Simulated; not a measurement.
# What PBE and PBE0 cost for C48H18S16

C48H18S16 (SMILES c1cc2sc(-c3cc4sc(-c5cc6sc(-c7cc8sc(-c9cc%10sc(-c%11cc%12sc(-c%13cc%14sc(-c%15cc%16sccc%16s%15)cc%14s%13)cc%12s%11)cc%10s9)cc8s7)cc6s5)cc4s3)cc2s1) has 82 atoms, and is taken here as neutral and with spin multiplicity 3, which need not be its ground state. A run at the PBE0-D4/def2-SVP level (1050 basis functions) needed 37 s, on one NVIDIA H100 GPU and 11 threads of an AMD EPYC 7R13 (Zen 3). Every run below took under a minute.

Neighbour distances: C–S 1.74 to 1.77 Å, C–C 1.38 to 1.44 Å, C–H 1.10 Å. Single points, computed with an electronic-structure code. Settings: def2-SVP (1050 functions); unrestricted; no search from other starts; density fitting. Each run used one NVIDIA H100 GPU and 11 threads of an AMD EPYC 7R13 (Zen 3).

| Method | Energy (hartree) | Wall time | Notes |
| --- | --- | --- | --- |
| PBE-D4 | −8202.93959 | 13 s | started from an earlier run |
| PBE0-D4 | −8203.48683 | 37 s |  |

No ratio is drawn from the two times, since the runs differ in settings.

The PBE0-D4 run was launched with `dft run in.yaml --threads 11 --pin off --events-out ev --progress --plain --max-ram 174080MiB --backend cuda --devices 0, --max-vram 75GiB`.

Each time is the wall time of a single run on a shared host, where other jobs can slow it. The times of the program are those of a development build of December 2026. The results hold for the settings shown, and need not be converged.
